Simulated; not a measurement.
# C2H12SSi3 at 2 levels of theory: results, times and hardware

C2H12SSi3 (SMILES C[SiH](C[SiH3])S[SiH3]) has 18 atoms, and is taken here as neutral and with spin multiplicity 3, which need not be its ground state. A run at the PBE0/def2-SVPD level (235 basis functions) took 32 s, on 4 threads of an Arm Neoverse V1. Every run below took under a minute.

Neighbour distances: Si–S 2.14 to 2.17 Å, Si–C 1.87 to 1.88 Å, Si–H 1.49 to 1.50 Å, C–H 1.10 Å. Single point, computed with an electronic-structure code. Settings: def2-SVPD (235 functions); unrestricted. PBE0 took 32 s on 4 threads of an Arm Neoverse V1. Result: energy −1348.90913 hartree.

Another geometry was used too. Neighbour distances: Si–S 2.14 to 2.17 Å, Si–C 1.89 to 1.90 Å, Si–H 1.45 to 1.47 Å, C–H 1.08 to 1.09 Å. Single point, run with an electronic-structure code. Settings: def2-SVP (160 functions); unrestricted; no search from other starts. r²SCAN-D4 took 5.7 s on 4 threads of an Arm Neoverse V1. Result: energy −1349.34254 hartree.

The PBE0/def2-SVPD run was launched with `dft run input.yaml --threads 4 --pin off --max-ram 7830MiB --events-out events.jsonl --progress --plain --runs-dir runs`.

Each time is the wall time of a single run on a shared host, where other jobs can slow it. The program was a development build of December 2026, and later builds may differ in speed. Unless noted, its times include a search for a lower state from other starts. The results hold for the settings shown, and need not be converged.
